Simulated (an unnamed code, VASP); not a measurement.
How long does r²SCAN take for Tl2S?

The system is a periodic cell of composition Tl2S. A relaxation of cell and atoms at the r²SCAN+rVV10 level (6 atoms, 6×6×2 k mesh) took 1.8 h in VASP, with 1 MPI rank on an Intel Xeon.

Starting cell: 6 atoms, edges of 4.135, 4.135 and 12.086 Å, angles of 99.7°, 99.7° and 60°, 29.25 Å³ per atom. Relaxation of cell and atoms, run with VASP 6.6.1. Settings: plane waves to 550 eV with PAW (S, Tl_d); a 6×6×2 k mesh; no spin polarisation. r²SCAN+rVV10 took 1.8 h with 1 MPI rank on an Intel Xeon. Result: relaxed volume 30.02 Å³/atom, no gap.

The time of r²SCAN+rVV10 includes a first relaxation with PBE, which took 25 min.

Starting cell: 6 atoms, space group C2/m, edges of 4.600, 4.600 and 10.406 Å, angles of 103.5°, 103.5° and 60.1°, 30.64 Å³ per atom. Relaxation of cell and atoms, computed with the unnamed code. Further output: fields on a grid. Settings: plane waves to 420 eV with PAW; a 6×6×2 k mesh; no spin polarisation; PBEsol. Result: relaxed volume 29.25 Å³/atom, no gap.

Each step of the r²SCAN+rVV10 run was launched with:
    mpirun -np 1 vasp_std > vasp.out

Each time is the wall time of a single run on a shared host, where other jobs can slow it. The unnamed code was a development build of December 2026. The results hold for the settings shown, and need not be converged.
